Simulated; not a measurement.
BSiH3Cl at 2 levels of theory: results, times and hardware

BSiH3Cl (SMILES [SiH2+]BCl) has 6 atoms, and is taken here with a charge of +1 and with spin multiplicity 1. A run at the r²SCAN-D4/def2-SVP level (65 basis functions) took 2.7 s, on 1 thread of an AMD EPYC (Zen 3). Every run below took under ten seconds.

Neighbour distances: B–Cl 1.67 Å, B–Si 2.00 Å, Si–H 1.47 Å, B–H 1.18 Å. Single points, run with an electronic-structure code. Each one ran with 1 thread of an AMD EPYC (Zen 3).

Method     Basis                    Energy (hartree)  HOMO–LUMO gap (eV)  Wall time  Notes
r²SCAN-D4  def2-SVP (65 functions)  −775.68040        1.95                2.7 s      no search from other starts
HF         STO-3G (26 functions)    −766.07855        –                   0.31 s

No cost ratio is given, since the runs differ in settings.

The r²SCAN-D4/def2-SVP run was launched with:
    dft run input.yaml --threads 1 --pin off --max-ram 2610MiB --events-out events.jsonl --progress --plain --runs-dir runs

Times are wall-clock times, each measured once on a host shared with other jobs, which makes it rough. The times of the program are those of a development build of December 2026. Unless noted, its times include a search for a lower state from other starts. The results hold for the settings shown, and need not be converged.
